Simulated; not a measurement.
# Timings for CH17NSi9: PBE, CCSD(T) and more

CH17NSi9 has 28 atoms, and is taken here as neutral and with spin multiplicity 1. A run at the CCSD(T)/def2-TZVP level (450 basis functions) needed 43 s, on one NVIDIA H100 GPU and 4 threads of an AMD EPYC 7R13 (Zen 3). Every run below took under a minute.

Neighbour distances include: Si–Si 2.33 to 2.37 Å, Si–N 1.97 Å, C–N 1.47 Å, Si–H 1.50 Å. Single points, run with an electronic-structure code. Hardware for each run: one NVIDIA H100 GPU and 4 threads of an AMD EPYC 7R13 (Zen 3).

| Method | Basis | Energy (hartree) | Dipole (D) | Wall time | Notes |
| --- | --- | --- | --- | --- | --- |
| LDA | def2-TZVPP | −2697.38619 | 7.78 | 6.6 s | also forces |
| PBE-D4 | def2-TZVPP | −2707.27060 | 7.92 | 7.9 s | also forces |
| B97M-V | def2-TZVPP | −2708.03859 | 8.27 | 8.6 s | also forces |
| r²SCAN-D4 | def2-TZVPP | −2708.41576 | 8.15 | 7.8 s | also forces |
| B3LYP-D4 | def2-TZVPP | −2708.93671 | 8.20 | 5.7 s | also forces |
| PBE0-D4 | def2-TZVPP | −2707.53683 | 8.16 | 10 s | also forces |
| ωB97M-V | def2-TZVPP | −2708.42073 | 8.29 | 10 s | also forces |
| PBE-QIDH | def2-TZVPP | −2706.70129 | – | 8.4 s |  |
| MP2 | def2-TZVPP | −2704.23311 | – | 7.4 s |  |
| CCSD(T) | def2-TZVP (450 functions) | −2704.40043 | – | 43 s |  |

No ratio to PBE-D4/def2-TZVPP is drawn for the higher levels, because of different settings or a GPU on a shared host.

Times are wall-clock times, each measured once on a shared host, where other jobs can slow it. Other jobs may have used the GPU too. The times of the program are those of a development build of December 2026. Unless noted, its times include a search for a lower state from other starts. The results hold for the settings shown, and need not be converged.
